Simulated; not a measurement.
# The cost of calculations on Si3H5Br

Si3H5Br (SMILES [SiH3][Si][SiH2]Br) has 9 atoms, and is taken here as neutral and with spin multiplicity 3, which need not be its ground state. A run at the r²SCAN-D4/def2-SVP level (111 basis functions) finished in 3.3 s, on 2 threads of an Arm Neoverse V2. Every run below took under ten seconds.

Neighbour distances: Si–Br 2.29 Å, Si–Si 2.28 to 2.30 Å, Si–H 1.47 Å. Single points, run with an electronic-structure code. Settings: unrestricted. Hardware for each run: 2 threads of an Arm Neoverse V2.
- r²SCAN-D4 (def2-SVP, 111 functions; no search from other starts): 3.3 s; energy −3444.92700 hartree
- HF (STO-3G, 50 functions): 0.30 s; energy −3404.37022 hartree

No ratio is drawn from the two times, since the runs differ in settings.

The r²SCAN-D4/def2-SVP run was launched with `dft run input.yaml --threads 2 --pin off --max-ram 4350MiB --events-out events.jsonl --progress --plain --runs-dir runs`.

Each time is the wall time of a single run on a host shared with other jobs, which makes it rough. The program was a development build of December 2026, and later builds may differ in speed. Unless noted, its times include a search for a lower state from other starts. The results hold for the settings shown, and need not be converged.
